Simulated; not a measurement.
How long does r²SCAN take for AlSiNH2ClF?

AlSiNH2ClF has 7 atoms, and is taken here as neutral and with spin multiplicity 1. A run at the r²SCAN-D4/def2-SVP level (92 basis functions) needed 5.1 s, on 1 thread of an Intel Xeon at 2.5 GHz (Skylake/Cascade Lake).

Neighbour distances include: Al–Cl 2.03 Å, Al–Si 2.65 Å, Al–F 1.68 Å, Si–N 1.63 Å. Single points, computed with an electronic-structure code. Each one ran with 1 thread of an Intel Xeon at 2.5 GHz (Skylake/Cascade Lake).

Method     Basis                    Energy (hartree)  Wall time  Notes
r²SCAN-D4  def2-SVP (92 functions)  −1147.46720       5.1 s      no search from other starts
HF         STO-3G (39 functions)    −1132.24625       0.75 s

No ratio is drawn from the two times, since the runs differ in settings.

The r²SCAN-D4/def2-SVP run was launched with:
    dft run input.yaml --threads 1 --pin off --max-ram 2610MiB --events-out events.jsonl --progress --plain --runs-dir runs

Each time is the wall time of a single run on a shared host, where other jobs can slow it. The times of the program are those of a development build of December 2026. Unless noted, its times include a search for a lower state from other starts. The results hold for the settings shown, and need not be converged.
